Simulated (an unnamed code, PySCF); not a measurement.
How long does PBE0 take for C5H3FN2O?

C5H3FN2O (SMILES O=Cc1cc(F)cnn1) has 12 atoms, and is taken here as neutral and with spin multiplicity 1. An NMR calculation at the PBE0/pcSseg-1 level (168 basis functions) took 26 s in PySCF, on 1 thread of an Arm Neoverse V1.

Neighbour distances include: C–F 1.34 Å, C–O 1.20 Å, N–N 1.29 Å, C–N 1.32 to 1.33 Å. Single points, run with the unnamed code. Each run used 4 threads of an Arm Neoverse V1.

Method     Basis                     Energy (hartree)  Notes
r²SCAN-D4  def2-SVP (141 functions)  −476.24236        no search from other starts
HF         STO-3G (48 functions)     −468.03826

Neighbour distances include: C–F 1.34 Å, C–O 1.20 Å, N–N 1.29 Å, C–N 1.32 to 1.33 Å. NMR calculation with field gradients, a triplet excitation and fields on a grid, run with PySCF 2.14.0 (with in-house routines). Settings: pcSseg-1 (168 functions); density fitting. PBE0 took 26 s on 1 thread of an Arm Neoverse V1. Result: mean C shielding 27.3 ppm, mean H shielding 22.25 ppm, HOMO–LUMO gap 4.69 eV.

The r²SCAN-D4/def2-SVP run was launched with:
    dft run input.yaml --threads 4 --pin off --max-ram 7830MiB --events-out events.jsonl --progress --plain --runs-dir runs

Each time is the wall time of a single run on a shared host, where other jobs can slow it. The results hold for the settings shown, and need not be converged.
